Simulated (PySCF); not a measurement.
# C11H19BClP at 2 levels of theory: results, times and hardware

C11H19BClP (SMILES [BH3-][P+](C)(c1ccc(Cl)cc1)C(C)(C)C) has 33 atoms, and is taken here as neutral and with spin multiplicity 1. An NMR calculation at the PBE0/pcSseg-1 level (347 basis functions) needed 3.6 min in PySCF, on 1 thread of an Arm Neoverse V1. Every run below took under five minutes.

Neighbour distances include: C–Cl 1.73 Å, C–P 1.82 to 1.87 Å, B–P 1.92 Å, C–C 1.39 to 1.53 Å. NMR calculations, run with PySCF 2.14.0 (with in-house routines). Settings: pcSseg-1 (347 functions); density fitting. Hardware for each run: 1 thread of an Arm Neoverse V1.

| Method | Mean C shielding (ppm) | Mean H shielding (ppm) | HOMO–LUMO gap (eV) | Wall time | Notes |
| --- | --- | --- | --- | --- | --- |
| PBE0 | 98.4 | 28.80 | 6.17 | 3.6 min | also field gradients |
| mPW1PW91 | 97.5 | 28.85 | 6.18 | 2.9 min |  |

No cost ratio is given, since the runs differ in settings.

Each time is the wall time of a single run on a shared host, where other jobs can slow it. The results hold for the settings shown, and need not be converged.
